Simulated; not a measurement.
# Timings for C4H12Sn: PBE, PBE0 and more

C4H12Sn has 17 atoms, and is taken here with a charge of −1 and with spin multiplicity 2. A run at the PBE0-D4/def2-TZVPD level (312 basis functions) finished in 49 s, on 4 threads of an Intel Xeon at 2.7 GHz. Every run below took under a minute.

Neighbour distances: Sn–C 2.18 Å, C–C 1.53 to 1.54 Å, Sn–H 1.73 Å, C–H 1.11 Å. Single points, computed with an electronic-structure code. Settings: def2-TZVPD (312 functions); unrestricted; no search from other starts; core potential. Each one ran with 4 threads of an Intel Xeon at 2.7 GHz.
- BLYP-D4 (started from an earlier run): 17 s; energy −373.81192 hartree
- PBE-D4 (started from an earlier run): 30 s; energy −373.72118 hartree
- PBE0-D4: 49 s; energy −373.75968 hartree

No ratio to PBE-D4 is drawn for PBE0-D4, since the runs differ in settings. The highest filled level lies above zero in at least one run, where the extra charge is then held only by the finite basis.

The PBE0-D4 run was launched with `dft run in.yaml --threads 4 --pin off --events-out ev --progress --plain --max-ram 4787MiB`.

Each time is the wall time of a single run on a shared host, where other jobs can slow it. The program was a development build of December 2026, and later builds may differ in speed. Results belong to these settings; their convergence is not shown here.
